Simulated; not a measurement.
# ZnAl47O71 at 2 levels of theory: results, times and hardware

The system is a supercell of composition ZnAl47O71 with a charge of +2 per cell. A run at the HSE06 level (119 atoms, 1×1×1 shifted k mesh) took 47 s, on one NVIDIA GB200 GPU and 8 threads of an Arm Neoverse V2. Every run below took under a minute.

Cell: 119 atoms, edges of 9.548, 9.548 and 13.014 Å, angles of 90°, 90° and 120°, 8.63 Å³ per atom. Single point with forces, populations and analysis of states, computed with an electronic-structure code. Settings: plane waves to 420 eV with PAW; a 1×1×1 shifted k mesh; spin-polarised; symmetry off. HSE06 took 47 s on one NVIDIA GB200 GPU and 8 threads of an Arm Neoverse V2. Result: gap 0.97 eV, largest force 0.442 eV/Å, net moment 1.00 μB.

Starting cell: 119 atoms, edges of 9.548, 9.548 and 13.014 Å, angles of 90°, 90° and 120°, 8.63 Å³ per atom. Its atoms' positions may differ from those above. Relaxation of the atoms, run with an electronic-structure code. Further output: populations. Settings: plane waves to 420 eV with PAW; a 1×1×1 shifted k mesh; spin-polarised; symmetry off. PBEsol took 9.2 s on one NVIDIA GB200 GPU and 8 threads of an Arm Neoverse V2. Result: gap 0.17 eV, net moment 1.00 μB.

The HSE06 run was launched with `dft run in.yaml --threads 8 --pin off --max-ram 118750MiB --runs-dir r --events-out ev --progress --plain --backend cuda --devices 0, --max-vram 170GiB`.

Times are wall-clock times, each measured once on a shared host, where other jobs can slow it. Other jobs may have used the GPU too. The times of the program are those of a development build of December 2026. With spin, its times can include a search for a lower state. Gaps lie between the cell's highest filled and lowest empty level on the k mesh. The 1×1×1 mesh is coarse, and a denser one would cost more. The results hold for the settings shown, and need not be converged.
